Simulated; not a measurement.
The cost of calculations on C4B

C4B has 5 atoms, and is taken here as neutral and with spin multiplicity 4, which need not be its ground state. A run at the CCSD(T)/def2-TZVPP level (155 basis functions) finished in 51 s, on 4 threads of an Intel Xeon Platinum 8259CL (Cascade Lake), building on an earlier run. Every run below took under a minute.

Neighbour distances: C–C 1.25 to 1.33 Å, B–C 1.41 Å. Single points, run with an electronic-structure code. Settings: unrestricted; no search from other starts. Hardware for each run: 4 threads of an Intel Xeon Platinum 8259CL (Cascade Lake).

Method     Basis                       Energy (hartree)  Correlation energy (hartree)  Wall time  Notes
PBE-D4     def2-TZVP (155 functions)   −176.71916        –                             7.0 s      started from an earlier run
r²SCAN-D4  def2-TZVP (155 functions)   −176.84919        –                             14 s       started from an earlier run
HF         STO-3G (25 functions)       −173.57395        –                             0.85 s
LC-ωPBE    def2-TZVP (155 functions)   −176.76300        –                             7.0 s      started from an earlier run
PBE0-D4    def2-TZVP (155 functions)   −176.71617        –                             7.0 s      started from an earlier run
ωB97M-V    def2-TZVP (155 functions)   −176.86404        –                             21 s       started from an earlier run
B2PLYP     def2-TZVP (155 functions)   −176.77744        –                             13 s       5 frozen orbitals; started from an earlier run
MP2        def2-TZVP (155 functions)   −176.40939        −0.50017                      23 s       5 frozen orbitals; started from an earlier run
RPA@PBE    def2-TZVP (155 functions)   −176.80697        −1.00916                      12 s       5 frozen orbitals; started from an earlier run
CCSD(T)    def2-TZVPP (155 functions)  −176.51632        −0.60710                      51 s       5 frozen orbitals; started from an earlier run

No ratio to PBE-D4/def2-TZVP is drawn for the higher levels, because of different settings or a start from an earlier run. ⟨S²⟩ of the unrestricted determinant reaches 4.88, against 3.75 for a pure spin state. The T1 diagnostic reaches 0.072, so coupled cluster is less dependable here than usual.

The CCSD(T)/def2-TZVPP run was launched with:
    dft run in.yaml --threads 4 --pin off --events-out ev --progress --plain --max-ram 3916MiB

Each time is the wall time of a single run on a shared host, where other jobs can slow it. The program was a development build of December 2026, and later builds may differ in speed. The results hold for the settings shown, and need not be converged.
